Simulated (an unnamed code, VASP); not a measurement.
# AlBO3: results and run times by method

The system is a crystal of composition AlBO3. A relaxation of cell and atoms at the r²SCAN+rVV10 level (10 atoms, 6×6×6 k mesh) finished in 12 min in VASP, with 1 MPI rank on an AMD EPYC (Zen 5).

Starting cell: 10 atoms, space group Pm-3m, edges of 4.643 Å, angles of 60°, 7.08 Å³ per atom. Relaxation of cell and atoms, computed with VASP 6.6.1. Settings: plane waves to 660 eV with PAW (Al, B, O); a 6×6×6 k mesh; no spin polarisation. r²SCAN+rVV10 took 12 min with 1 MPI rank on an AMD EPYC (Zen 5). Result: relaxed volume 7.01 Å³/atom, no gap.

The time of r²SCAN+rVV10 includes a first relaxation with PBE, which took 74 s.

Starting cell: 10 atoms, space group Fm-3m, edges of 4.866 Å, angles of 60°, 8.15 Å³ per atom. Relaxation of cell and atoms, computed with the unnamed code. Settings: plane waves to 420 eV with PAW; a 6×6×6 k mesh; no spin polarisation; PBEsol. Result: relaxed volume 7.08 Å³/atom, no gap.

Each step of the r²SCAN+rVV10 run was launched with `mpirun -np 1 vasp_std > vasp.out`.

Times are wall-clock times, each measured once on a host shared with other jobs, which makes it rough. The unnamed code was a development build of December 2026. The results hold for the settings shown, and need not be converged.
